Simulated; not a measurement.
# What r²SCAN and CCSD(T) cost for CHClSiSn

CHClSiSn (SMILES Cl[Si]1=[Sn]=[CH]1) has 5 atoms, and is taken here as neutral and with spin multiplicity 1. A run at the CCSD(T)/def2-TZVP level (161 basis functions) took 15 s, on 2 threads of an Intel Xeon 6975P-C (Granite Rapids). Every run below took under a minute.

Neighbour distances include: Sn–Si 2.54 Å, Sn–C 2.20 Å, Si–Cl 2.10 Å, Si–C 1.75 Å. Single points, computed with an electronic-structure code. Settings: core potential. Each run used 2 threads of an Intel Xeon 6975P-C (Granite Rapids).
- PBE0 (def2-TZVPD, 191 functions; also forces): 5.1 s; energy −1002.41926 hartree, HOMO–LUMO gap 4.25 eV, dipole 2.68 D
- CCSD(T) (def2-TZVP, 161 functions; 15 frozen orbitals): 15 s; energy −1001.05947 hartree, correlation energy −0.81099 hartree

No cost ratio is given, since the runs differ in settings.

Another geometry was used too. Neighbour distances include: Sn–Si 2.51 Å, Sn–C 2.10 Å, Si–Cl 2.04 Å, Si–C 1.82 Å. Single point, computed with an electronic-structure code. Settings: def2-SVP (81 functions); no search from other starts; core potential. r²SCAN-D4 took 0.99 s on 2 threads of an Intel Xeon 6975P-C (Granite Rapids). Result: energy −1002.41833 hartree, HOMO–LUMO gap 2.71 eV.

The CCSD(T)/def2-TZVP run was launched with `dft run input.yaml --threads 2 --pin off --max-ram 4350MiB --events-out events.jsonl --progress --plain --runs-dir runs`.

Each time is the wall time of a single run on a host shared with other jobs, which makes it rough. The program was a development build of December 2026, and later builds may differ in speed. Unless noted, its times include a search for a lower state from other starts. Results belong to these settings; their convergence is not shown here.
